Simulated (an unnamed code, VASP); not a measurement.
# How long does r²SCAN take for Ba2AsP3?

The system is a crystal of composition Ba2AsP3. A relaxation of cell and atoms at the r²SCAN+rVV10 level (6 atoms, 6×6×4 k mesh) needed 75 min in VASP, with 1 MPI rank on an Intel Xeon.

Starting cell: 6 atoms, space group P-3m1, edges of 4.472, 4.472 and 9.134 Å, angles of 90°, 90° and 120°, 26.37 Å³ per atom. Relaxation of cell and atoms, run with VASP 6.6.1. Settings: plane waves to 550 eV with PAW (As, Ba_sv, P); a 6×6×4 k mesh; no spin polarisation. r²SCAN+rVV10 took 75 min with 1 MPI rank on an Intel Xeon. Result: relaxed volume 27.61 Å³/atom, no gap.

The time of r²SCAN+rVV10 includes a first relaxation with PBE, which took 10 min.

Starting cell: 6 atoms, space group P-3m1, edges of 4.443, 4.443 and 10.989 Å, angles of 90°, 90° and 120°, 31.31 Å³ per atom. Relaxation of cell and atoms, run with the unnamed code. Settings: plane waves to 420 eV with PAW; a 6×6×2 k mesh; no spin polarisation; PBEsol. Result: relaxed volume 26.37 Å³/atom, no gap.

Each step of the r²SCAN+rVV10 run was launched with `mpirun -np 1 vasp_std > vasp.out`.

Each time is the wall time of a single run on a host shared with other jobs, which makes it rough. Results belong to these settings; their convergence is not shown here.
